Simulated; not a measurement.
# Timings for C2H8Cl2OSi2: r²SCAN, CCSD(T) and more

C2H8Cl2OSi2 (SMILES CC(Cl)[SiH2]O[SiH2]Cl) has 15 atoms, and is taken here as neutral and with spin multiplicity 1. A run at the CCSD(T)/def2-SVP level (154 basis functions) needed 36 s, on 4 threads of an Arm Neoverse V1. Every run below took under a minute.

Neighbour distances include: Si–Cl 2.08 Å, C–Cl 1.83 Å, Si–O 1.66 to 1.68 Å, Si–C 1.90 Å. Single points, computed with an electronic-structure code. Hardware for each run: 4 threads of an Arm Neoverse V1.
- MP2 (def2-TZVPP, 373 functions; 23 frozen orbitals): 14 s; energy −1653.59671 hartree, correlation energy −1.20565 hartree
- CCSD(T) (def2-SVP, 154 functions; 23 frozen orbitals): 36 s; energy −1652.71452 hartree, correlation energy −1.03470 hartree

No ratio is drawn from the two times, since the runs differ in settings.

Another geometry was used too. Neighbour distances include: Si–Cl 2.00 Å, C–Cl 1.80 Å, Si–O 1.62 Å, Si–C 1.92 Å. Single point, computed with an electronic-structure code. Settings: def2-SVP (154 functions); no search from other starts. r²SCAN-D4 took 2.7 s on 4 threads of an Arm Neoverse V1. Result: energy −1654.98674 hartree.

The CCSD(T)/def2-SVP run was launched with `dft run input.yaml --threads 4 --pin off --max-ram 7830MiB --events-out events.jsonl --progress --plain --runs-dir runs`.

Times are wall-clock times, each measured once on a host shared with other jobs, which makes it rough. The program was a development build of December 2026, and later builds may differ in speed. Unless noted, its times include a search for a lower state from other starts. The results hold for the settings shown, and need not be converged.
